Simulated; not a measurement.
# The cost of calculations on ZrSiH3O4Cl3

ZrSiH3O4Cl3 has 12 atoms, and is taken here as neutral and with spin multiplicity 1. A run at the CCSD(T)/def2-TZVPP level finished in 26 s, on one NVIDIA H100 GPU and 2 threads of an AMD EPYC 7R13 (Zen 3). Every run below took under a minute.

Neighbour distances include: Zr–Cl 2.34 Å, Zr–Si 3.50 Å, Zr–O 1.90 Å, Si–O 1.64 to 1.66 Å. Single points, run with an electronic-structure code. Settings: def2-TZVPP; core potential.

| Method | Energy (hartree) | Dipole (D) | Wall time | Hardware | Notes |
| --- | --- | --- | --- | --- | --- |
| LDA | −2012.74565 | 3.20 | 3.8 s | 8 threads, Intel Xeon Platinum 8375C (Ice Lake) | also forces |
| PBE-D4 | −2019.59545 | 3.20 | 5.6 s | 8 threads, Intel Xeon Platinum 8375C (Ice Lake) | also forces |
| B97M-V | −2020.09326 | 3.20 | 16 s | 8 threads, Intel Xeon Platinum 8375C (Ice Lake) | also forces |
| r²SCAN-D4 | −2020.37678 | 3.23 | 9.5 s | 8 threads, Intel Xeon Platinum 8375C (Ice Lake) | also forces |
| B3LYP-D4 | −2020.69939 | 3.15 | 13 s | 8 threads, Intel Xeon Platinum 8375C (Ice Lake) | also forces |
| PBE0-D4 | −2019.70181 | 3.17 | 12 s | 8 threads, Intel Xeon Platinum 8375C (Ice Lake) | also forces |
| ωB97M-V | −2020.35613 | 3.17 | 24 s | 8 threads, Intel Xeon Platinum 8375C (Ice Lake) | also forces |
| PBE-QIDH | −2019.26823 | – | 13 s | 8 threads, Intel Xeon Platinum 8375C (Ice Lake) |  |
| MP2 | −2017.89977 | – | 11 s | 8 threads, Intel Xeon Platinum 8375C (Ice Lake) |  |
| CCSD(T) | −2018.02577 | – | 26 s | 1 × NVIDIA H100 + 2 threads, AMD EPYC 7R13 (Zen 3) |  |

At the same numerical settings on the same kind of machine, r²SCAN-D4 took about 1.7 times as long as PBE-D4, and ωB97M-V about 4.3 times. No ratio to PBE-D4 is drawn for PBE-QIDH, MP2 or CCSD(T), since the runs differ in hardware or settings.

The MP2 run was launched with `dft run input.yaml --threads 8 --pin off --max-ram 18432MiB --backend cpu --events-out ev --progress --plain --runs-dir out`.

Each time is the wall time of a single run on a host shared with other jobs, which makes it rough. Other jobs may have used the GPU too. The program was a development build of December 2026, and later builds may differ in speed. Unless noted, its times include a search for a lower state from other starts. The results hold for the settings shown, and need not be converged.
